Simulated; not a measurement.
What LDA and CCSD(T) cost for CuPH3Br

CuPH3Br has 6 atoms, and is taken here as neutral and with spin multiplicity 1. A run at the CCSD(T)/def2-TZVPP level (196 basis functions) took 75 s, on 4 threads of an Arm Neoverse V2, building on an earlier run.

Neighbour distances: Cu–Br 2.22 Å, Cu–P 2.17 Å, P–H 1.41 Å. Single points, run with an electronic-structure code. Hardware for each run: 4 threads of an Arm Neoverse V2.

Method     Basis                       Energy (hartree)  Correlation energy (hartree)  HOMO–LUMO gap (eV)  Wall time  Notes
LDA        def2-TZVP (148 functions)   −4550.32555       –                             3.87                0.80 s     no search from other starts; started from an earlier run
BLYP-D4    def2-TZVP (148 functions)   −4558.05356       –                             3.82                1.5 s      no search from other starts; started from an earlier run
r²SCAN-D4  def2-TZVP (148 functions)   −4557.87779       –                             4.29                3.2 s      no search from other starts; started from an earlier run
HF         def2-TZVP (148 functions)   −4553.91652       –                             11.28               1.5 s      no search from other starts; started from an earlier run
B3LYP-D4   def2-TZVP (148 functions)   −4558.03658       –                             5.38                2.3 s      no search from other starts; started from an earlier run
PBE0-D4    def2-TZVP (148 functions)   −4557.25628       –                             5.83                2.8 s      no search from other starts; started from an earlier run
ωB97X-V    def2-TZVP (148 functions)   −4557.47655       –                             10.21               6.0 s      no search from other starts; started from an earlier run
B2PLYP     def2-SVP (96 functions)     −4556.39715       –                             –                   4.2 s      19 frozen orbitals; also forces
MP2        def2-TZVP (148 functions)   −4554.80322       −0.88664                      –                   1.7 s      23 frozen orbitals; no search from other starts; started from an earlier run
RPA@PBE    def2-TZVP (148 functions)   −4555.09075       −1.25453                      –                   2.8 s      23 frozen orbitals; no search from other starts; started from an earlier run
CCSD(T)    def2-TZVPP (196 functions)  −4554.88906       −0.97010                      –                   75 s       23 frozen orbitals; no search from other starts; started from an earlier run

No ratio to LDA/def2-TZVP is drawn for the higher levels, because of different settings or a start from an earlier run.

The CCSD(T)/def2-TZVPP run was launched with:
    dft run in.yaml --threads 4 --pin off --events-out ev --progress --plain --max-ram 3916MiB

Times are wall-clock times, each measured once on a host shared with other jobs, which makes it rough. The times of the program are those of a development build of December 2026. Unless noted, its times include a search for a lower state from other starts. Results belong to these settings; their convergence is not shown here.
